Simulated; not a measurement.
# The cost of calculations on Hf31TaHO64

The system is a supercell of composition Hf31TaHO64 with a charge of +1 per cell. A run at the HSE06 level (97 atoms, 1×1×1 shifted k mesh) took 1.7 min, on one NVIDIA GB200 GPU and 8 threads of an Arm Neoverse V2. Every run below took under five minutes.

Cell: 97 atoms, edges of 10.192, 10.353 and 10.541 Å, angles of 90°, 99.6° and 90°, 11.31 Å³ per atom. Single point with forces, populations and analysis of states, computed with an electronic-structure code. Settings: plane waves to 420 eV with PAW; a 1×1×1 shifted k mesh; spin-polarised; symmetry off. HSE06 took 1.7 min on one NVIDIA GB200 GPU and 8 threads of an Arm Neoverse V2. Result: gap 3.07 eV, largest force 0.257 eV/Å, net moment 1.00 μB.

Starting cell: 97 atoms, edges of 10.192, 10.353 and 10.541 Å, angles of 90°, 99.6° and 90°, 11.31 Å³ per atom. Its atoms' positions may differ from those above. Relaxation of the atoms, run with an electronic-structure code. Further output: populations. Settings: plane waves to 420 eV with PAW; a 1×1×1 shifted k mesh; spin-polarised; symmetry off. PBEsol took 15 s on one NVIDIA GB200 GPU and 8 threads of an Arm Neoverse V2. Result: gap 1.31 eV, net moment 1.00 μB.

The HSE06 run was launched with `dft run in.yaml --threads 8 --pin off --max-ram 118750MiB --runs-dir r --events-out ev --progress --plain --backend cuda --devices 0, --max-vram 170GiB`.

Each time is the wall time of a single run on a host shared with other jobs, which makes it rough. Other jobs may have used the GPU too. The times of the program are those of a development build of December 2026. With spin, its times can include a search for a lower state. Gaps lie between the cell's highest filled and lowest empty level on the k mesh. The results hold for the settings shown, and need not be converged.
